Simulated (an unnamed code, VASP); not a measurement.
What HSE06 cost for BaLaI4

The system is a crystal of composition BaLaI4. A run at the HSE06 level (12 atoms, 2×2×4 k mesh) needed 5.0 min in the unnamed code, on 4 threads of an AMD EPYC 9R45 (Zen 5).

Cell: 12 atoms, space group C2/c, edges of 9.267, 9.267 and 7.532 Å, angles of 107.9°, 107.9° and 111°, 42.30 Å³ per atom. Single points with forces, stress, DOS, Bader charges, populations and fields on a grid, computed with the unnamed code. Settings: no spin polarisation. Hardware for each run: 4 threads of an AMD EPYC 9R45 (Zen 5).

Method  Basis                         k mesh  Gap (eV)  Pressure (GPa)  Largest force (eV/Å)  Wall time  Notes
r²SCAN  PAW (an earlier set), 500 eV  5×5×5   0.59      0.0             0.005                 67 s       also bands on a path
HSE06   PAW (an earlier set), 420 eV  2×2×4   none      −0.3            0.106                 5.0 min    also bands on a path
PBE0    PAW (an earlier set), 420 eV  2×2×4   none      −0.3            0.099                 6.2 min

No ratio to r²SCAN is drawn for HSE06 or PBE0, since the runs differ in settings.

Starting cell: 12 atoms, space group C2/c, edges of 9.128, 9.128 and 7.414 Å, angles of 107.6°, 107.6° and 110.9°, 40.71 Å³ per atom. Relaxation of cell and atoms, computed with the unnamed code. Settings: plane waves to 500 eV with PAW (an earlier set); a 4×4×4 k mesh; no spin polarisation. r²SCAN took 84 s on 4 threads of an AMD EPYC 9R45 (Zen 5). Result: relaxed volume 42.30 Å³/atom, no gap.

Another cell: 12 atoms, space group C2/c, edges of 9.273, 9.273 and 7.532 Å, angles of 107.8°, 107.8° and 111°, 42.44 Å³ per atom. Single point with forces, stress and fields on a grid, computed with VASP 6.6.1. Settings: plane waves to 500 eV with PAW (Ba_sv, I, La); a 2×2×4 k mesh; no spin polarisation; PBE with 1 MPI rank on an Intel Xeon 6975P-C (Granite Rapids). Result: no gap, pressure 0.1 GPa, largest force 0.075 eV/Å.

The HSE06 run was launched with:
    dft run input.yaml --threads 4 --pin off --max-ram 10240MiB --backend cpu --events-out ev --progress --plain --runs-dir out

Times are wall-clock times, each measured once on a shared host, where other jobs can slow it. The unnamed code was a development build of December 2026, and later builds may differ in speed. Gaps are read on the k mesh, which can miss the band edges. Results belong to these settings; their convergence is not shown here.
